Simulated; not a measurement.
The cost of calculations on C18H18N2S3

C18H18N2S3 has 41 atoms, and is taken here with a charge of −1 and with spin multiplicity 2. A run at the PBE0-D4/def2-TZVP level (839 basis functions) finished in 14 s, on one NVIDIA H100 GPU and 2 threads of an AMD EPYC 7R13 (Zen 3). Every run below took under five minutes.

Neighbour distances: C–S 1.75 to 1.76 Å, C–N 1.17 to 1.45 Å, C–C 1.39 to 1.50 Å, C–H 1.09 to 1.11 Å. Single points, computed with an electronic-structure code. Settings: def2-TZVP (839 functions); unrestricted; no search from other starts; density fitting. Hardware for each run: one NVIDIA H100 GPU and 2 threads of an AMD EPYC 7R13 (Zen 3).

Method   Energy (hartree)  Wall time  Notes
PBE-D4   −1999.71106       14 s       started from an earlier run
PBE0-D4  −1999.85533       14 s
ωB97X-V  −2000.75850       29 s       started from an earlier run

No ratio to PBE-D4 is drawn for PBE0-D4 or ωB97X-V, because of different settings or a start from an earlier run. The highest filled level lies above zero in at least one run, where the extra charge is then held only by the finite basis.

The starting geometry is the same as above. Geometry optimisation, run with an electronic-structure code. Settings: def2-SVP (424 functions); unrestricted; no search from other starts; density fitting. r²SCAN-D4 took 2.3 min on one NVIDIA H100 GPU and 2 threads of an AMD EPYC 7R13 (Zen 3). Result: energy −1999.37312 hartree.

The highest filled level lies above zero in at least one run, where the extra charge is then held only by the finite basis.

The PBE0-D4/def2-TZVP run was launched with:
    dft run in.yaml --threads 2 --pin off --events-out ev --progress --plain --max-ram 32768MiB --backend cuda --devices 0, --max-vram 18GiB

Each time is the wall time of a single run on a shared host, where other jobs can slow it. Other jobs may have used the GPU too. The times of the program are those of a development build of December 2026. Results belong to these settings; their convergence is not shown here.
